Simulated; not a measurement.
# Timings for Al48AsO71: PBEsol and HSE06

The system is a supercell of composition Al48AsO71. A relaxation of the atoms at the HSE06 level (120 atoms, 1×1×1 shifted k mesh) took 2.3 min, on one NVIDIA GB300 GPU and 8 threads of an Arm Neoverse V2. Every run below took under five minutes.

Starting cell: 120 atoms, edges of 9.548, 9.548 and 13.014 Å, angles of 90°, 90° and 120°, 8.56 Å³ per atom. Relaxation of the atoms, run with an electronic-structure code. Further output: populations and analysis of states. Settings: plane waves to 420 eV with PAW; a 1×1×1 shifted k mesh; spin-polarised; symmetry off. HSE06 took 2.3 min on one NVIDIA GB300 GPU and 8 threads of an Arm Neoverse V2. Result: gap 2.24 eV, net moment 1.00 μB.

Starting cell: 120 atoms, edges of 9.548, 9.548 and 13.014 Å, angles of 90°, 90° and 120°, 8.56 Å³ per atom. Its atoms' positions may differ from those above. Relaxation of the atoms, run with an electronic-structure code. Further output: populations. Settings: plane waves to 420 eV with PAW; a 1×1×1 shifted k mesh; spin-polarised; symmetry off. PBEsol took 14 s on one NVIDIA GB300 GPU and 8 threads of an Arm Neoverse V2. Result: gap 0.81 eV, net moment 1.00 μB.

The HSE06 run was launched with `dft run in.yaml --threads 8 --pin off --max-ram 118750MiB --runs-dir r --events-out ev --progress --plain --backend cuda --devices 0,`.

Each time is the wall time of a single run on a shared host, where other jobs can slow it. Other jobs may have used the GPU too. The program was a development build of December 2026, and later builds may differ in speed. With spin, its times can include a search for a lower state. Gaps lie between the cell's highest filled and lowest empty level on the k mesh. The 1×1×1 mesh is coarse, and a denser one would cost more. The results hold for the settings shown, and need not be converged.
